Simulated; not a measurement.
# The cost of calculations on CoSi6

CoSi6 has 7 atoms, and is taken here with a charge of −1 and with spin multiplicity 1. A run at the PBE0-D4/def2-TZVPD level (306 basis functions) finished in 30 s, on 4 threads of an Arm Neoverse V1.

Neighbour distances: Co–Si 2.14 to 2.79 Å, Si–Si 2.38 to 2.61 Å. Single points, computed with an electronic-structure code. Settings: def2-TZVPD (306 functions); no search from other starts. Hardware for each run: 4 threads of an Arm Neoverse V1.

| Method | Energy (hartree) | HOMO–LUMO gap (eV) | Wall time | Notes |
| --- | --- | --- | --- | --- |
| PBE-D4 | −3118.82609 | 0.18 | 8.5 s | started from an earlier run |
| r²SCAN-D4 | −3119.69867 | 0.34 | 21 s | started from an earlier run |
| PBE0-D4 | −3118.88182 | 1.96 | 30 s |  |

No ratio to PBE-D4 is drawn for r²SCAN-D4 or PBE0-D4, because of different settings or a start from an earlier run. The highest filled level lies above zero in at least one run, where the extra charge is then held only by the finite basis.

The PBE0-D4 run was launched with `dft run in.yaml --threads 4 --pin off --events-out ev --progress --plain --max-ram 4787MiB`.

Each time is the wall time of a single run on a shared host, where other jobs can slow it. The times of the program are those of a development build of December 2026. Results belong to these settings; their convergence is not shown here.
